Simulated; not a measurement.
# What PBE and r²SCAN cost for Mo5Ge3C

The system is a crystal of composition Mo5Ge3C. A run at the r²SCAN level (18 atoms, 5×5×6 k mesh) finished in 2.3 min, on 1 thread of an Intel Xeon Platinum 8259CL (Cascade Lake). Every run below took under five minutes.

Cell: 18 atoms, space group P6_3/mcm, edges of 7.470, 7.470 and 5.341 Å, angles of 90°, 90° and 120°, 14.34 Å³ per atom. Single points with forces, stress, populations and field gradients, run with an electronic-structure code. Settings: a 5×5×6 k mesh; no spin polarisation. Hardware for each run: 1 thread of an Intel Xeon Platinum 8259CL (Cascade Lake).
- PBE (plane waves to 420 eV with PAW; also fields on a grid): 83 s; no gap, pressure −1.5 GPa, largest force 0.135 eV/Å
- r²SCAN (plane waves to 500 eV with PAW): 2.3 min; no gap, pressure −5.0 GPa, largest force 0.162 eV/Å

No cost ratio is given, since the runs differ in settings.

The r²SCAN run was launched with `dft run input.yaml --threads 1 --pin off --max-ram 2560MiB --backend cpu --events-out ev --progress --plain --runs-dir out`.

Each time is the wall time of a single run on a shared host, where other jobs can slow it. The times of the program are those of a development build of December 2026. Results belong to these settings; their convergence is not shown here.
